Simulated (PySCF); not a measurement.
# The cost of calculations on CH7AsGe

CH7AsGe (SMILES C[AsH][GeH3]) has 10 atoms, and is taken here as neutral and with spin multiplicity 1. An NMR calculation at the PBE0/pcSseg-1 level (134 basis functions) finished in 12 s in PySCF, on 1 thread of an Arm Neoverse V1.

Neighbour distances include: Ge–As 2.39 Å, C–As 1.98 Å, As–H 1.51 Å, Ge–H 1.51 Å. NMR calculations, run with PySCF 2.14.0 (with in-house routines). Settings: density fitting. Each one ran with 1 thread of an Arm Neoverse V1.
- PW91 (6-311G**, 148 functions; continuum solvent, chloroform): 9.7 s; mean C shielding 181.9 ppm, mean H shielding 29.32 ppm, HOMO–LUMO gap 5.33 eV
- PBE0 (pcSseg-1, 134 functions; also field gradients): 12 s; mean C shielding 184.8 ppm, mean H shielding 29.24 ppm, HOMO–LUMO gap 7.38 eV
- WP04 (pcSseg-1, 134 functions; continuum solvent, water; also field gradients): 14 s; mean C shielding 169.9 ppm, mean H shielding 29.78 ppm, HOMO–LUMO gap 6.63 eV

No ratio to PW91/6-311G** is drawn for PBE0/pcSseg-1 or WP04/pcSseg-1, since the runs differ in settings.

Times are wall-clock times, each measured once on a shared host, where other jobs can slow it. The results hold for the settings shown, and need not be converged.
